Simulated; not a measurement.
# Timings for C30H20F5O3PS: PBE and PBE0

C30H20F5O3PS (SMILES O=S(=O)([O-])c1c(F)c(F)c(F)c(F)c1F.c1ccc([P+](c2ccccc2)(c2ccccc2)c2ccccc2)cc1) has 60 atoms, and is taken here as neutral and with spin multiplicity 3, which need not be its ground state. A run at the PBE0-D4/def2-SVP level (668 basis functions) took 16 s, on one NVIDIA H100 GPU and 2 threads of an AMD EPYC 7R13 (Zen 3). Every run below took under a minute.

Neighbour distances include: S–O 1.48 to 1.52 Å, C–S 1.85 Å, C–P 1.81 to 1.84 Å, C–F 1.34 Å. No bond of normal length joins C6F5O3S and C24H20P, which come within 1.94 Å. Single points, run with an electronic-structure code. Settings: def2-SVP (668 functions); unrestricted; no search from other starts; density fitting. Each one ran with one NVIDIA H100 GPU and 2 threads of an AMD EPYC 7R13 (Zen 3).
- PBE-D4 (started from an earlier run): 17 s; energy −2615.45536 hartree
- PBE0-D4: 16 s; energy −2615.55661 hartree

No cost ratio is given, since the runs differ in settings.

The PBE0-D4 run was launched with `dft run in.yaml --threads 2 --pin off --events-out ev --progress --plain --max-ram 32768MiB --backend cuda --devices 0, --max-vram 18GiB`.

Times are wall-clock times, each measured once on a host shared with other jobs, which makes it rough. Other jobs may have used the GPU too. The program was a development build of December 2026, and later builds may differ in speed. The results hold for the settings shown, and need not be converged.
